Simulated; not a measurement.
The cost of calculations on C2H7InSi

C2H7InSi (SMILES C[SiH]1[CH2][InH]1) has 11 atoms, and is taken here as neutral and with spin multiplicity 1. A geometry optimisation at the r²SCAN/def2-SVP level (107 basis functions) finished in 78 s, on 2 threads of an Arm Neoverse V1. Every run below took under five minutes.

Neighbour distances at the start include: In–Si 2.15 Å, In–C 2.70 Å, Si–C 1.82 to 1.84 Å, In–H 1.35 Å. Geometry optimisations, computed with an electronic-structure code. Settings: def2-SVP (107 functions); core potential.

Method  Energy (hartree)  Dipole (D)  Wall time  Hardware
PBE-D4  −559.64592        1.29        20 s       4 threads, Arm Neoverse V1
r²SCAN  −559.89512        1.26        78 s       2 threads, Arm Neoverse V1

No ratio is drawn from the two times, since the runs differ in hardware and settings.

The r²SCAN run was launched with:
    dft run input.yaml --threads 2 --pin off --max-ram 3072MiB --backend cpu --events-out ev --progress --plain --runs-dir out

Each time is the wall time of a single run on a shared host, where other jobs can slow it. The times of the program are those of a development build of December 2026. Unless noted, its times include a search for a lower state from other starts. The results hold for the settings shown, and need not be converged.
